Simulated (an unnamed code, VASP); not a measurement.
LaIr3B2 at 3 levels of theory: results, times and hardware

The system is a crystal of composition LaIr3B2.

Starting cell: 6 atoms, space group P6/mmm, edges of 5.543, 5.543 and 3.116 Å, angles of 90°, 90° and 120°, 13.82 Å³ per atom. Relaxations of cell and atoms, computed with VASP 6.6.1. Settings: no spin polarisation.

Method  Basis                    k mesh  Relaxed volume (Å³/atom)  Gap (eV)  Wall time  Hardware
PBEsol  PAW (B, Ir, La), 500 eV  4×4×6   13.68                     none      2.5 min    1 MPI rank, Intel Xeon
r²SCAN  PAW (B, Ir, La), 550 eV  7×7×10  13.95                     none      31 min     1 MPI rank, AMD EPYC (Zen 4)

No cost ratio is given, since the runs differ in hardware and settings. The time of r²SCAN includes a first relaxation with PBE, which took 7.3 min.

Starting cell: 6 atoms, space group P6/mmm, edges of 5.475, 5.475 and 3.124 Å, angles of 90°, 90° and 120°, 13.52 Å³ per atom. Relaxation at fixed volume, computed with the unnamed code. Settings: plane waves to 420 eV with PAW; a 4×4×8 k mesh; no spin polarisation. HSE06 result: no gap.

The HSE06 run was launched with:
    dft run input.yaml --threads 4 --pin off --max-ram 8192MiB --backend cpu --events-out ev --progress --plain --runs-dir out

Each time is the wall time of a single run on a host shared with other jobs, which makes it rough. Results belong to these settings; their convergence is not shown here.
